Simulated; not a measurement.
# Timings for Cd10H30Te10: PBE, HSE06 and more

Cd10H30Te10 has 50 atoms, and is taken here with a charge of −1 and with spin multiplicity 2. A run at the HSE06-D4/def2-TZVP level (1080 basis functions) needed 43 s, on one NVIDIA H100 GPU and 11 threads of an AMD EPYC 7R13 (Zen 3), building on an earlier run. Every run below took under a minute.

Neighbour distances: Cd–Te 2.83 to 3.37 Å, Cd–Cd 3.56 to 3.59 Å, Te–H 1.68 to 1.72 Å, Cd–H 1.69 to 2.08 Å. Single points, run with an electronic-structure code. Settings: def2-TZVP (1080 functions); unrestricted; no search from other starts; density fitting; core potential. Each one ran with one NVIDIA H100 GPU and 11 threads of an AMD EPYC 7R13 (Zen 3).

| Method | Energy (hartree) | Wall time | Notes |
| --- | --- | --- | --- |
| PBE-D4 | −4376.01276 | 23 s | started from an earlier run |
| HSE06-D4 | −4376.06445 | 43 s | started from an earlier run |
| PBE0-D4 | −4376.09860 | 37 s |  |

No ratio to PBE-D4 is drawn for HSE06-D4 or PBE0-D4, because of different settings or a start from an earlier run.

The HSE06-D4 run was launched with `dft run in.yaml --threads 11 --pin off --events-out ev --progress --plain --max-ram 174080MiB --backend cuda --devices 0, --max-vram 75GiB`.

Times are wall-clock times, each measured once on a host shared with other jobs, which makes it rough. The program was a development build of December 2026, and later builds may differ in speed. Results belong to these settings; their convergence is not shown here.
